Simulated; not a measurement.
# The cost of calculations on WAl5

The system is a crystal of composition WAl5. A run at the r²SCAN level (12 atoms, 6×6×6 k mesh) took 15 s, on 1 thread of an Intel Xeon 6975P-C (Granite Rapids). Every run below took under a minute.

Cell: 12 atoms, space group R-3c, edges of 9.233 Å, angles of 31.1°, 15.49 Å³ per atom. Single points with forces and stress, run with an electronic-structure code. Settings: a 6×6×6 k mesh; no spin polarisation. Each one ran with 1 thread of an Intel Xeon 6975P-C (Granite Rapids).

| Method | Basis | Gap (eV) | Pressure (GPa) | Largest force (eV/Å) | Wall time | Notes |
| --- | --- | --- | --- | --- | --- | --- |
| PBE | PAW, 420 eV | none | 0.0 | 0.002 | 35 s | also bands on a path, DOS, populations and fields on a grid |
| r²SCAN | PAW, 500 eV | none | −3.1 | 0.012 | 15 s |  |

No cost ratio is given, since the runs differ in settings.

The r²SCAN run was launched with `dft run input.yaml --threads 1 --pin off --max-ram 2560MiB --backend cpu --events-out ev --progress --plain --runs-dir out`.

Each time is the wall time of a single run on a host shared with other jobs, which makes it rough. The program was a development build of December 2026, and later builds may differ in speed. The results hold for the settings shown, and need not be converged.
